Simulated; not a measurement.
# The cost of calculations on C22H13CuS

C22H13CuS (SMILES [Cu][S]c1ccc(C#Cc2ccc(C#Cc3ccccc3)cc2)cc1) has 37 atoms, and is taken here as neutral and with spin multiplicity 3, which need not be its ground state. A run at the PBE0-D4/def2-TZVP level (842 basis functions) finished in 19 s, on one NVIDIA H100 GPU and 2 threads of an AMD EPYC 7R13 (Zen 3).

Neighbour distances: Cu–S 2.13 Å, C–S 1.77 Å, C–C 1.23 to 1.42 Å, C–H 1.10 Å. Single points, computed with an electronic-structure code. Settings: def2-TZVP (842 functions); unrestricted; no search from other starts; density fitting. Each one ran with one NVIDIA H100 GPU and 2 threads of an AMD EPYC 7R13 (Zen 3).

| Method | Energy (hartree) | Wall time | Notes |
| --- | --- | --- | --- |
| PBE-D4 | −2883.62148 | 8.0 s | started from an earlier run |
| PBE0-D4 | −2883.68149 | 19 s |  |

No cost ratio is given, since the runs differ in settings.

The PBE0-D4 run was launched with `dft run in.yaml --threads 2 --pin off --events-out ev --progress --plain --max-ram 32768MiB --backend cuda --devices 0, --max-vram 18GiB`.

Each time is the wall time of a single run on a shared host, where other jobs can slow it. Other jobs may have used the GPU too. The times of the program are those of a development build of December 2026. Results belong to these settings; their convergence is not shown here.
